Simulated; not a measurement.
# CuAlNHS at 2 levels of theory: results, times and hardware

CuAlNHS has 5 atoms, and is taken here as neutral and with spin multiplicity 1. A run at the r²SCAN-D4/def2-SVP level (86 basis functions) finished in 3.3 s, on 2 threads of an Intel Xeon at 2.5 GHz (Skylake/Cascade Lake). Every run below took under ten seconds.

Neighbour distances include: Cu–S 2.18 Å, Cu–Al 2.31 Å, Al–S 2.78 Å, N–S 1.80 Å. Single points, run with an electronic-structure code. Each one ran with 2 threads of an Intel Xeon at 2.5 GHz (Skylake/Cascade Lake).
- r²SCAN-D4 (def2-SVP, 86 functions; no search from other starts): 3.3 s; energy −2335.92653 hartree, HOMO–LUMO gap 1.14 eV
- HF (STO-3G, 42 functions): 6.0 s; energy −2306.82487 hartree

No ratio is drawn from the two times, since the runs differ in settings.

The r²SCAN-D4/def2-SVP run was launched with `dft run input.yaml --threads 2 --pin off --max-ram 4350MiB --events-out events.jsonl --progress --plain --runs-dir runs`.

Times are wall-clock times, each measured once on a shared host, where other jobs can slow it. The program was a development build of December 2026, and later builds may differ in speed. Unless noted, its times include a search for a lower state from other starts. Results belong to these settings; their convergence is not shown here.
